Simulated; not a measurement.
# Timings for BN2H6SF: PBE and B3LYP

BN2H6SF has 11 atoms, and is taken here as neutral and with spin multiplicity 1. A geometry optimisation at the B3LYP/def2-SVP level (104 basis functions) finished in 48 s, on 2 threads of an Arm Neoverse V2. Every run below took under a minute.

Neighbour distances at the start: B–F 1.34 Å, B–N 1.41 to 1.49 Å, S–H 1.35 to 1.38 Å, N–H 1.01 Å. No bond of normal length joins BN2H4F and H2S, which come within 2.26 Å. Geometry optimisation, computed with an electronic-structure code. Settings: def2-SVP (104 functions). B3LYP took 48 s on 2 threads of an Arm Neoverse V2. Result: energy −635.86936 hartree, dipole 1.71 D.

Neighbour distances at the start: B–F 1.35 Å, B–N 1.42 to 1.44 Å, S–H 1.37 to 1.38 Å, N–H 1.02 Å. No bond of normal length joins BN2H4F and H2S, which come within 2.13 Å. Geometry optimisation, run with an electronic-structure code. Settings: def2-SVP (104 functions). PBE took 45 s on 2 threads of an Arm Neoverse V1. Result: energy −635.39472 hartree, dipole 2.57 D.

The B3LYP run was launched with `dft run input.yaml --threads 2 --pin off --max-ram 3072MiB --backend cpu --events-out ev --progress --plain --runs-dir out`.

Each time is the wall time of a single run on a shared host, where other jobs can slow it. The times of the program are those of a development build of December 2026. Unless noted, its times include a search for a lower state from other starts. Results belong to these settings; their convergence is not shown here.
